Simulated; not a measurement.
# How long does HSE06 take for Zr3SnO8?

The system is a crystal of composition Zr3SnO8. A run at the HSE06 level (12 atoms, 4×2×4 k mesh) finished in 72 s, on one NVIDIA H100 GPU and 2 threads of an AMD EPYC 7R13 (Zen 3). Every run below took under five minutes.

Cell: 12 atoms, space group Pmm2, edges of 3.576, 7.219 and 5.293 Å, angles of 90°, 11.39 Å³ per atom. Single points with forces, stress and bands on a path, run with an electronic-structure code. Settings: no spin polarisation. Each one ran with one NVIDIA H100 GPU and 2 threads of an AMD EPYC 7R13 (Zen 3).

| Method | Basis | k mesh | Gap (eV) | Pressure (GPa) | Largest force (eV/Å) | Wall time | Notes |
| --- | --- | --- | --- | --- | --- | --- | --- |
| PBE | PAW, 420 eV | 8×4×6 | 2.90 | 5.0 | 0.293 | 8.4 s |  |
| r²SCAN | PAW, 500 eV | 8×4×6 | 3.46 | 0.0 | 0.004 | 12 s |  |
| HSE06 | PAW, 420 eV | 4×2×4 | 4.44 | −2.4 | 0.119 | 72 s |  |
| PBE0 | PAW, 420 eV | 4×2×4 | 5.18 | −2.4 | 0.115 | 59 s | also fields on a grid |

No ratio to PBE is drawn for r²SCAN, HSE06 or PBE0, since the runs differ in settings.

Starting cell: 12 atoms, space group Pmm2, edges of 3.595, 7.286 and 5.361 Å, angles of 90°, 11.70 Å³ per atom. Relaxations of cell and atoms, run with an electronic-structure code. Further output: fields on a grid. Settings: a 6×4×4 k mesh; no spin polarisation. Hardware for each run: one NVIDIA H100 GPU and 2 threads of an AMD EPYC 7R13 (Zen 3).

| Method | Basis | Relaxed volume (Å³/atom) | Gap (eV) | Wall time |
| --- | --- | --- | --- | --- |
| PBEsol | PAW, 420 eV | 11.24 | 2.75 | 74 s |
| r²SCAN | PAW, 500 eV | 11.39 | 3.46 | 82 s |

No ratio is drawn from the two times, since the runs differ in settings.

Each time is the wall time of a single run on a host shared with other jobs, which makes it rough. Other jobs may have used the GPU too. The program was a development build of December 2026, and later builds may differ in speed. Gaps are read on the k mesh, which can miss the band edges. Results belong to these settings; their convergence is not shown here.
